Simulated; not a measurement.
# Timings for GeH4O3ClF: PBE0 and B3LYP

GeH4O3ClF has 10 atoms, and is taken here as neutral and with spin multiplicity 1. A geometry optimisation at the B3LYP/def2-SVP level (126 basis functions) needed 34 s, on 4 threads of an Arm Neoverse V2. Every run below took under a minute.

Neighbour distances at the start: Ge–Cl 2.21 Å, Ge–O 1.76 Å, F–H 0.93 Å, O–H 0.97 Å. No bond of normal length joins GeH3O3Cl and HF, which come within 1.96 Å. Geometry optimisation, computed with an electronic-structure code. Settings: def2-SVP (126 functions). B3LYP took 34 s on 4 threads of an Arm Neoverse V2. Result: energy −2864.64282 hartree, dipole 1.37 D.

Neighbour distances at the start: Ge–Cl 2.21 Å, Ge–O 1.74 to 1.77 Å, F–H 0.92 Å, O–H 0.96 Å. No bond of normal length joins GeH3O3Cl and HF, which come within 2.57 Å. Geometry optimisation, computed with an electronic-structure code. Settings: def2-SVP (126 functions). PBE0-D4 took 15 s on 4 threads of an Arm Neoverse V1. Result: energy −2863.84138 hartree, dipole 3.50 D.

The B3LYP run was launched with `dft run input.yaml --threads 4 --pin off --max-ram 5120MiB --backend cpu --events-out ev --progress --plain --runs-dir out`.

Each time is the wall time of a single run on a shared host, where other jobs can slow it. The program was a development build of December 2026, and later builds may differ in speed. Unless noted, its times include a search for a lower state from other starts. The results hold for the settings shown, and need not be converged.
